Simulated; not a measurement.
# The cost of calculations on ReSe

The system is a crystal of composition ReSe. A run at the r²SCAN level (2 atoms, 12×12×12 k mesh) needed 13 s, on 2 threads of an Arm Neoverse V1. Every run below took under five minutes.

Cell: 2 atoms, space group Fm-3m, edges of 3.686 Å, angles of 60°, 17.71 Å³ per atom. Single points with forces, stress and populations, run with an electronic-structure code. Settings: spin-polarised. Hardware for each run: 2 threads of an Arm Neoverse V1.

| Method | Basis | k mesh | Gap (eV) | Pressure (GPa) | Net moment (μB) | Wall time |
| --- | --- | --- | --- | --- | --- | --- |
| PBE | PAW, 420 eV | 6×6×6 | none | 0.2 | 1.36 | 1.5 s |
| r²SCAN | PAW, 500 eV | 12×12×12 | none | 2.1 | 2.24 | 13 s |

No ratio is drawn from the two times, since the runs differ in settings.

Starting cell: 2 atoms, space group Fm-3m, edges of 3.690 Å, angles of 60°, 17.76 Å³ per atom. Relaxation of cell and atoms, run with an electronic-structure code. Further output: populations. Settings: plane waves to 500 eV with PAW; a 14×14×14 k mesh; spin-polarised. r²SCAN took 1.9 min on 1 thread of an Arm Neoverse V1. Result: relaxed volume 17.93 Å³/atom, no gap, net moment 2.21 μB.

The r²SCAN (single point) run was launched with `dft run input.yaml --threads 2 --pin off --max-ram 2662MiB --backend cpu --events-out ev --progress --plain --runs-dir out`.

Each time is the wall time of a single run on a shared host, where other jobs can slow it. The program was a development build of December 2026, and later builds may differ in speed. With spin, its times can include a search for a lower state. Some runs may not have reached the lowest state. The results hold for the settings shown, and need not be converged.
